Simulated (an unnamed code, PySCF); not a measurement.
# How long does PBE0 take for C5H8ClNO?

C5H8ClNO (SMILES C=C(Cl)C(=O)N(C)C) has 16 atoms, and is taken here as neutral and with spin multiplicity 1. An NMR calculation at the PBE0/pcSseg-1 level (183 basis functions) needed 61 s in PySCF, on 1 thread of an Intel Xeon at 2.5 GHz.

Neighbour distances include: C–Cl 1.74 Å, C–O 1.22 Å, C–N 1.35 to 1.44 Å, C–C 1.32 to 1.51 Å. Single points, run with the unnamed code. Each one ran with 4 threads of an Arm Neoverse V1.

| Method | Basis | Energy (hartree) | Notes |
| --- | --- | --- | --- |
| r²SCAN-D4 | def2-SVP (156 functions) | −784.90693 | no search from other starts |
| HF | STO-3G (52 functions) | −773.77948 |  |

Another geometry was used too. Neighbour distances include: C–Cl 1.74 Å, C–O 1.21 Å, C–N 1.36 to 1.44 Å, C–C 1.32 to 1.51 Å. NMR calculation, computed with PySCF 2.14.0 (with in-house routines). Settings: pcSseg-1 (183 functions); density fitting. PBE0 took 61 s on 1 thread of an Intel Xeon at 2.5 GHz. Result: mean C shielding 83.3 ppm, mean H shielding 28.14 ppm, HOMO–LUMO gap 6.41 eV.

The r²SCAN-D4/def2-SVP run was launched with `dft run input.yaml --threads 4 --pin off --max-ram 7830MiB --events-out events.jsonl --progress --plain --runs-dir runs`.

Times are wall-clock times, each measured once on a shared host, where other jobs can slow it. The unnamed code was a development build of December 2026. Results belong to these settings; their convergence is not shown here.
